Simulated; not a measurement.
# How long does B2PLYP take for GeSiH6SO?

GeSiH6SO (SMILES O[SiH2][S][GeH3]) has 10 atoms, and is taken here as neutral and with spin multiplicity 3, which need not be its ground state. A run at the B2PLYP/def2-mTZVPP level (144 basis functions) finished in 20 s, on 4 threads of an Intel Xeon Platinum 8581C (Emerald Rapids). Every run below took under a minute.

Neighbour distances include: Ge–S 2.23 Å, Si–S 2.13 Å, Si–O 1.64 Å, Ge–H 1.53 to 1.54 Å. Single points, run with an electronic-structure code. Each run used 4 threads of an Intel Xeon Platinum 8581C (Emerald Rapids).

| Method | Basis | Energy (hartree) | Dipole (D) | Wall time | Notes |
| --- | --- | --- | --- | --- | --- |
| PBE-D4 | def2-mTZVP (122 functions) | −2842.72294 | 0.71 | 3.8 s | unrestricted; also forces |
| r²SCAN0 | cc-pVTZ (225 functions) | −2843.35943 | – | 10 s | restricted open-shell; density fitting |
| B2PLYP | def2-mTZVPP (144 functions) | −2842.73465 | – | 20 s | 20 frozen orbitals; unrestricted |

No ratio to PBE-D4/def2-mTZVP is drawn for r²SCAN0/cc-pVTZ or B2PLYP/def2-mTZVPP, since the runs differ in settings.

The B2PLYP/def2-mTZVPP run was launched with `dft run in.yaml --threads 4 --pin off --events-out ev --progress --plain --max-ram 10444MiB`.

Each time is the wall time of a single run on a shared host, where other jobs can slow it. The times of the program are those of a development build of December 2026. Unless noted, its times include a search for a lower state from other starts. Results belong to these settings; their convergence is not shown here.
